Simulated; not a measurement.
# What PBEsol and HSE06 cost for MnIn31P32

The system is a supercell of composition MnIn31P32 with a charge of +2 per cell. A run at the HSE06 level (64 atoms, 1×1×1 shifted k mesh) needed 41 s, on one NVIDIA GB200 GPU and 8 threads of an Arm Neoverse V2. Every run below took under a minute.

Cell: 64 atoms, edges of 11.756 Å, angles of 90°, 25.39 Å³ per atom. Single point with forces, populations and analysis of states, run with an electronic-structure code. Settings: plane waves to 420 eV with PAW; a 1×1×1 shifted k mesh; no spin polarisation; symmetry off. HSE06 took 41 s on one NVIDIA GB200 GPU and 8 threads of an Arm Neoverse V2. Result: gap 0.66 eV, largest force 0.189 eV/Å.

Starting cell: 64 atoms, edges of 11.756 Å, angles of 90°, 25.39 Å³ per atom. Its atoms' positions may differ from those above. Relaxation of the atoms, computed with an electronic-structure code. Further output: populations. Settings: plane waves to 420 eV with PAW; a 1×1×1 shifted k mesh; no spin polarisation; symmetry off. PBEsol took 6.8 s on one NVIDIA GB200 GPU and 8 threads of an Arm Neoverse V2. Result: no gap.

The HSE06 run was launched with `dft run in.yaml --threads 8 --pin off --max-ram 118750MiB --runs-dir r --events-out ev --progress --plain --backend cuda --devices 0, --max-vram 170GiB`.

Each time is the wall time of a single run on a shared host, where other jobs can slow it. Other jobs may have used the GPU too. The program was a development build of December 2026, and later builds may differ in speed. Gaps lie between the cell's highest filled and lowest empty level on the k mesh. The 1×1×1 mesh is coarse, and a denser one would cost more. Results belong to these settings; their convergence is not shown here.
